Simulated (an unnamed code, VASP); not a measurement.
# Ti16O32F at 3 levels of theory: results, times and hardware

The system is a supercell of composition Ti16O32F with a charge of −1 per cell. A run at the HSE06 level (49 atoms, 1×1×1 shifted k mesh) took 32 s in the unnamed code, on one NVIDIA H100 GPU and 4 threads of an AMD EPYC 7R13 (Zen 3).

Cell: 49 atoms, edges of 9.183, 9.183 and 5.878 Å, angles of 90°, 10.12 Å³ per atom. Single points with forces, populations and analysis of states, run with the unnamed code. Settings: a 1×1×1 shifted k mesh; no spin polarisation; symmetry off. Each run used one NVIDIA H100 GPU and 4 threads of an AMD EPYC 7R13 (Zen 3).

| Method | Basis | Gap (eV) | Largest force (eV/Å) | Wall time |
| --- | --- | --- | --- | --- |
| r²SCAN | PAW, 500 eV | 2.78 | 0.109 | 8.3 s |
| HSE06 | PAW, 420 eV | 3.98 | 0.322 | 32 s |

No cost ratio is given, since the runs differ in settings.

Another structure of this composition: 49 atoms, edges of 7.136, 7.136 and 10.924 Å, angles of 71.5°, 71.5° and 80.1°, 10.18 Å³ per atom. Single point with forces, stress, populations and fields on a grid, computed with VASP 6.6.1. Settings: plane waves to 520 eV with PAW (F, O, Ti_sv); a 2×2×1 k mesh; spin-polarised; PBE. Result: largest force 0.346 eV/Å.

The HSE06 run was launched with `dft run in.yaml --threads 4 --pin off --max-ram 61750MiB --runs-dir r --events-out ev --progress --plain --backend cuda --devices 0, --max-vram 37GiB`.

Each time is the wall time of a single run on a host shared with other jobs, which makes it rough. Other jobs may have used the GPU too. The unnamed code was a development build of December 2026, and later builds may differ in speed. Gaps lie between the cell's highest filled and lowest empty level on the k mesh. The 1×1×1 mesh is coarse, and a denser one would cost more. The results hold for the settings shown, and need not be converged.
